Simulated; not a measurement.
# The cost of calculations on MgGa

The system is a crystal of composition MgGa. A run at the r²SCAN level (2 atoms, 16×16×16 k mesh) needed 1.9 min, on 1 thread of an Intel Xeon at 2.5 GHz (Skylake/Cascade Lake).

Cell: 2 atoms, space group P4/mmm, edges of 3.465, 3.465 and 3.249 Å, angles of 90°, 19.51 Å³ per atom. Single points with forces, stress, bands on a path, DOS, Bader charges and populations, run with an electronic-structure code. Settings: a 16×16×16 k mesh; no spin polarisation. Each run used 1 thread of an Intel Xeon at 2.5 GHz (Skylake/Cascade Lake).

| Method | Basis | Gap (eV) | Pressure (GPa) | Wall time | Notes |
| --- | --- | --- | --- | --- | --- |
| PBE | PAW, 420 eV | none | 0.0 | 66 s | also fields on a grid |
| PBEsol | PAW, 420 eV | none | −1.9 | 76 s |  |
| r²SCAN | PAW, 500 eV | none | −2.1 | 1.9 min | also fields on a grid |

No ratio to PBE is drawn for r²SCAN, since the runs differ in settings.

The r²SCAN run was launched with `dft run input.yaml --threads 1 --pin off --max-ram 2560MiB --backend cpu --events-out ev --progress --plain --runs-dir out`.

Times are wall-clock times, each measured once on a host shared with other jobs, which makes it rough. The program was a development build of December 2026, and later builds may differ in speed. Results belong to these settings; their convergence is not shown here.
